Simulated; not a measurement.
# How long does HSE06 take for LiGa31Sb32?

The system is a supercell of composition LiGa31Sb32 with a charge of −1 per cell. A run at the HSE06 level (64 atoms, 1×1×1 shifted k mesh) took 2.1 min, on one NVIDIA GB200 GPU and 8 threads of an Arm Neoverse V2.

Cell: 64 atoms, edges of 12.227 Å, angles of 90°, 28.56 Å³ per atom. Single point with forces, populations and analysis of states, computed with an electronic-structure code. Settings: plane waves to 420 eV with PAW; a 1×1×1 shifted k mesh; spin-polarised; symmetry off. HSE06 took 2.1 min on one NVIDIA GB200 GPU and 8 threads of an Arm Neoverse V2. Result: largest force 0.175 eV/Å.

At one k point in this cell, the results of HSE06 may be off.

Starting cell: 64 atoms, edges of 12.227 Å, angles of 90°, 28.56 Å³ per atom. Its atoms' positions may differ from those above. Relaxation of the atoms, computed with an electronic-structure code. Further output: populations. Settings: plane waves to 420 eV with PAW; a 1×1×1 shifted k mesh; spin-polarised; symmetry off. PBEsol took 9.5 s on one NVIDIA GB200 GPU and 8 threads of an Arm Neoverse V2. Result: gap 0.01 eV, net moment 0.60 μB.

The HSE06 run was launched with `dft run in.yaml --threads 8 --pin off --max-ram 118750MiB --runs-dir r --events-out ev --progress --plain --backend cuda --devices 0, --max-vram 170GiB`.

Each time is the wall time of a single run on a host shared with other jobs, which makes it rough. Other jobs may have used the GPU too. The times of the program are those of a development build of December 2026. With spin, its times can include a search for a lower state. Gaps lie between the cell's highest filled and lowest empty level on the k mesh. The results hold for the settings shown, and need not be converged.
